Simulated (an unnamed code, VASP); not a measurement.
# What PBE and B3LYP cost for PtSe

The system is a crystal of composition PtSe. A relaxation of cell and atoms at the B3LYP level (2 atoms, 4×4×4 k mesh) needed 2.0 min in the unnamed code, on one NVIDIA H100 GPU and 2 threads of an AMD EPYC 7R13 (Zen 3).

Starting cell: 2 atoms, space group P-6m2, edges of 3.702, 3.702 and 3.613 Å, angles of 90°, 90° and 120°, 21.44 Å³ per atom. Relaxations of cell and atoms, run with the unnamed code. Settings: no spin polarisation.

| Method | Basis | k mesh | Relaxed volume (Å³/atom) | Gap (eV) | Wall time | Hardware | Notes |
| --- | --- | --- | --- | --- | --- | --- | --- |
| BLYP | PAW, 420 eV | 8×8×7 | 20.69 | none | 16 s | 2 threads, Arm Neoverse V1 |  |
| PBE | PAW, 420 eV | 8×8×7 | 19.27 | none | 15 s | 2 threads, Arm Neoverse V1 |  |
| r²SCAN | PAW, 500 eV | 8×8×7 | 18.79 | none | 31 s | 2 threads, Arm Neoverse V1 |  |
| HF | PAW, 420 eV | 4×4×4 | 19.59 | none | 83 s | 2 threads, Arm Neoverse V1 |  |
| B3LYP | PAW, 420 eV | 4×4×4 | 19.85 | none | 2.0 min | 1 × NVIDIA H100 + 2 threads, AMD EPYC 7R13 (Zen 3) |  |
| HSE06 | PAW, 420 eV | 4×4×4 | 18.62 | none | 2.6 min | 1 × NVIDIA H100 + 2 threads, AMD EPYC 7R13 (Zen 3) |  |
| PBE0 | PAW, 420 eV | 4×4×4 | 18.37 | none | 1.8 min | 1 × NVIDIA H100 + 2 threads, AMD EPYC 7R13 (Zen 3) | also fields on a grid |

No ratio to PBE is drawn for the higher levels, since the runs differ in hardware or settings.

The starting cell is the same as at the start above. Relaxations of cell and atoms, run with VASP 6.6.1. Settings: no spin polarisation.

| Method | Basis | k mesh | Relaxed volume (Å³/atom) | Gap (eV) | Hardware |
| --- | --- | --- | --- | --- | --- |
| LDA | PAW (Pt, Se), 600 eV | 8×8×7 | 18.13 | none | 1 MPI rank, Intel Xeon Platinum 8488C (Sapphire Rapids) |
| r²SCAN | PAW (Pt, Se), 600 eV | 8×8×7 | 18.81 | none | 1 MPI rank, Intel Xeon Platinum 8488C (Sapphire Rapids) |
| PBE0 | PAW (Pt, Se), 500 eV | 4×4×4 | 18.56 | none | 8 MPI ranks, Intel Xeon Platinum 8375C (Ice Lake) |

The cell relaxes to 18.81 Å³ per atom with r²SCAN, against 18.13 with LDA. r²SCAN includes a first step with PBE. PBE0 includes a first relaxation with PBE.

Each step of the PBE0 (VASP) run was launched with `mpirun -np 8 vasp_std > vasp.out`.

Each time is the wall time of a single run on a shared host, where other jobs can slow it. Other jobs may have used the GPU too. The times of the unnamed code are those of a development build of December 2026. The 4×4×4 mesh is coarse, and a denser one would cost more. Results belong to these settings; their convergence is not shown here.
